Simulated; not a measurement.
# What r²SCAN and PBE0 cost for C4H5BClN

C4H5BClN (SMILES Bn1ccc(Cl)c1) has 12 atoms, and is taken here as neutral and with spin multiplicity 3, which need not be its ground state. A run at the PBE0/def2-SVPD level (187 basis functions) finished in 15 s, on 2 threads of an AMD EPYC 7R43 (Zen 3). Every run below took under a minute.

Neighbour distances include: C–Cl 1.73 Å, C–N 1.40 Å, C–C 1.37 to 1.44 Å, B–N 1.42 Å. Single point, run with an electronic-structure code. Settings: def2-SVPD (187 functions); unrestricted. PBE0 took 15 s on 2 threads of an AMD EPYC 7R43 (Zen 3). Result: energy −694.39059 hartree.

Another geometry was used too. Neighbour distances include: C–Cl 1.71 Å, C–N 1.38 Å, C–C 1.36 to 1.43 Å, B–N 1.41 Å. Single point, run with an electronic-structure code. Settings: def2-SVP (127 functions); unrestricted; no search from other starts. r²SCAN-D4 took 9.0 s on 2 threads of an AMD EPYC 7R43 (Zen 3). Result: energy −694.63870 hartree.

The PBE0/def2-SVPD run was launched with `dft run input.yaml --threads 2 --pin off --max-ram 5220MiB --events-out events.jsonl --progress --plain --runs-dir runs`.

Each time is the wall time of a single run on a shared host, where other jobs can slow it. The program was a development build of December 2026, and later builds may differ in speed. Unless noted, its times include a search for a lower state from other starts. Results belong to these settings; their convergence is not shown here.
